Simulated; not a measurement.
# How long does CCSD(T) take for C4H9BrOSi?

C4H9BrOSi (SMILES BrC1CCCO[SiH2]1) has 16 atoms, and is taken here as neutral and with spin multiplicity 1. A run at the CCSD(T)/def2-SVP level (165 basis functions) finished in 74 s, on 4 threads of an Arm Neoverse V1. Every run below took under five minutes.

Neighbour distances include: C–Br 1.95 Å, Si–O 1.67 Å, Si–C 1.89 Å, C–O 1.41 Å. Single points, run with an electronic-structure code. Each one ran with 4 threads of an Arm Neoverse V1.

| Method | Basis | Energy (hartree) | Correlation energy (hartree) | Wall time | Notes |
| --- | --- | --- | --- | --- | --- |
| MP2 | def2-TZVPP (371 functions) | −3094.38362 | −1.31383 | 15 s | 19 frozen orbitals |
| CCSD(T) | def2-SVP (165 functions) | −3093.54926 | −1.16563 | 74 s | 19 frozen orbitals |

No cost ratio is given, since the runs differ in settings.

Another geometry was used too. Neighbour distances include: C–Br 1.97 Å, Si–O 1.62 Å, Si–C 1.91 Å, C–O 1.40 Å. Single point, run with an electronic-structure code. Settings: def2-SVP (165 functions); no search from other starts. r²SCAN-D4 took 3.0 s on 4 threads of an Arm Neoverse V1. Result: energy −3096.00826 hartree.

The CCSD(T)/def2-SVP run was launched with `dft run input.yaml --threads 4 --pin off --max-ram 7830MiB --events-out events.jsonl --progress --plain --runs-dir runs`.

Times are wall-clock times, each measured once on a host shared with other jobs, which makes it rough. The program was a development build of December 2026, and later builds may differ in speed. Unless noted, its times include a search for a lower state from other starts. Results belong to these settings; their convergence is not shown here.
